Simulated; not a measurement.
# What PBEsol and HSE06 cost for LiCu30O16

The system is a supercell of composition LiCu30O16. A run at the HSE06 level (47 atoms, 1×1×1 shifted k mesh) finished in 77 s, on one NVIDIA H100 GPU and 4 threads of an AMD EPYC 7R13 (Zen 3). Every run below took under five minutes.

Cell: 47 atoms, edges of 8.445 Å, angles of 90°, 12.81 Å³ per atom. Single point with forces, populations, fields on a grid and analysis of states, run with an electronic-structure code. Settings: plane waves to 420 eV with PAW; a 1×1×1 shifted k mesh; spin-polarised; symmetry off. HSE06 took 77 s on one NVIDIA H100 GPU and 4 threads of an AMD EPYC 7R13 (Zen 3). Result: gap 0.51 eV, largest force 0.265 eV/Å, net moment 1.00 μB.

At one k point in this cell, the results of HSE06 may be off.

Starting cell: 47 atoms, edges of 8.445 Å, angles of 90°, 12.81 Å³ per atom. Its atoms' positions may differ from those above. Relaxation of the atoms, computed with an electronic-structure code. Further output: populations. Settings: plane waves to 420 eV with PAW; a 1×1×1 shifted k mesh; spin-polarised; symmetry off. PBEsol took 8.3 s on one NVIDIA H100 GPU and 4 threads of an AMD EPYC 7R13 (Zen 3). Result: gap 0.09 eV, net moment 0.98 μB.

The HSE06 run was launched with `dft run in.yaml --threads 4 --pin off --max-ram 42750MiB --runs-dir r --events-out ev --progress --plain --backend cuda --devices 0, --max-vram 37GiB`.

Each time is the wall time of a single run on a host shared with other jobs, which makes it rough. Other jobs may have used the GPU too. The program was a development build of December 2026, and later builds may differ in speed. With spin, its times can include a search for a lower state. Gaps lie between the cell's highest filled and lowest empty level on the k mesh. The 1×1×1 mesh is coarse, and a denser one would cost more. The results hold for the settings shown, and need not be converged.
